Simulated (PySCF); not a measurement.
# C7H12BF: results and run times by method

C7H12BF (SMILES FC=CC1CBCCC1) has 21 atoms, and is taken here as neutral and with spin multiplicity 1. An NMR calculation at the PBE0/pcSseg-1 level (213 basis functions) finished in 77 s in PySCF, on 1 thread of an Arm Neoverse N1. Every run below took under five minutes.

Neighbour distances include: C–F 1.34 Å, C–C 1.33 to 1.54 Å, B–C 1.56 Å, C–H 1.09 to 1.11 Å. NMR calculations, computed with PySCF 2.14.0 (with in-house routines). Settings: pcSseg-1 (213 functions); density fitting. Hardware for each run: 1 thread of an Arm Neoverse N1.

| Method | Mean C shielding (ppm) | Mean H shielding (ppm) | HOMO–LUMO gap (eV) | Wall time | Notes |
| --- | --- | --- | --- | --- | --- |
| PBE0 | 121.7 | 28.45 | 6.48 | 77 s | continuum solvent, dichloromethane |
| ωB97X-D | 122.3 | 28.71 | 10.15 | 93 s |  |

No cost ratio is given, since the runs differ in settings.

Times are wall-clock times, each measured once on a host shared with other jobs, which makes it rough. Results belong to these settings; their convergence is not shown here.
